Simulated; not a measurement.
C2H6Cl2MoN2 at 3 levels of theory: results, times and hardware

C2H6Cl2MoN2 has 13 atoms, and is taken here as neutral and with spin multiplicity 3, which need not be its ground state. A run at the PBE0-D4/def2-TZVP level (274 basis functions) took 30 s, on 4 threads of an Arm Neoverse V1. Every run below took under a minute.

Neighbour distances: Mo–Cl 2.30 Å, Mo–N 1.73 Å, C–N 1.42 Å, C–H 1.10 Å. Single points, computed with an electronic-structure code. Settings: def2-TZVP (274 functions); unrestricted; no search from other starts; core potential. Hardware for each run: 4 threads of an Arm Neoverse V1.

Method     Energy (hartree)  Wall time  Notes
PBE-D4     −1177.53654       9.5 s      started from an earlier run
r²SCAN-D4  −1177.97031       21 s       started from an earlier run
PBE0-D4    −1177.55438       30 s

No ratio to PBE-D4 is drawn for r²SCAN-D4 or PBE0-D4, because of different settings or a start from an earlier run.

The PBE0-D4 run was launched with:
    dft run in.yaml --threads 4 --pin off --events-out ev --progress --plain --max-ram 4787MiB

Times are wall-clock times, each measured once on a shared host, where other jobs can slow it. The program was a development build of December 2026, and later builds may differ in speed. The results hold for the settings shown, and need not be converged.
